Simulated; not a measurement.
# The cost of calculations on Al2SnAsH2

Al2SnAsH2 has 6 atoms, and is taken here as neutral and with spin multiplicity 2. A run at the r²SCAN-D4/def2-SVP level (104 basis functions) needed 5.7 s, on 2 threads of an Intel Xeon Platinum 8259CL (Cascade Lake). Every run below took under a minute.

Neighbour distances include: Sn–As 2.50 Å, Al–Sn 2.64 Å, Al–As 2.40 Å, Al–Al 2.65 Å. Single points, computed with an electronic-structure code. Settings: unrestricted. Each run used 2 threads of an Intel Xeon Platinum 8259CL (Cascade Lake).

| Method | Basis | Energy (hartree) | Wall time | Notes |
| --- | --- | --- | --- | --- |
| r²SCAN-D4 | def2-SVP (104 functions) | −2935.83547 | 5.7 s | no search from other starts; core potential |
| HF | STO-3G (65 functions) | −8651.70293 | 12 s |  |

No cost ratio is given, since the runs differ in settings. ⟨S²⟩ of the unrestricted determinant reaches 1.51, against 0.75 for a pure spin state.

The r²SCAN-D4/def2-SVP run was launched with `dft run input.yaml --threads 2 --pin off --max-ram 4350MiB --events-out events.jsonl --progress --plain --runs-dir runs`.

Times are wall-clock times, each measured once on a host shared with other jobs, which makes it rough. The program was a development build of December 2026, and later builds may differ in speed. Unless noted, its times include a search for a lower state from other starts. Results belong to these settings; their convergence is not shown here.
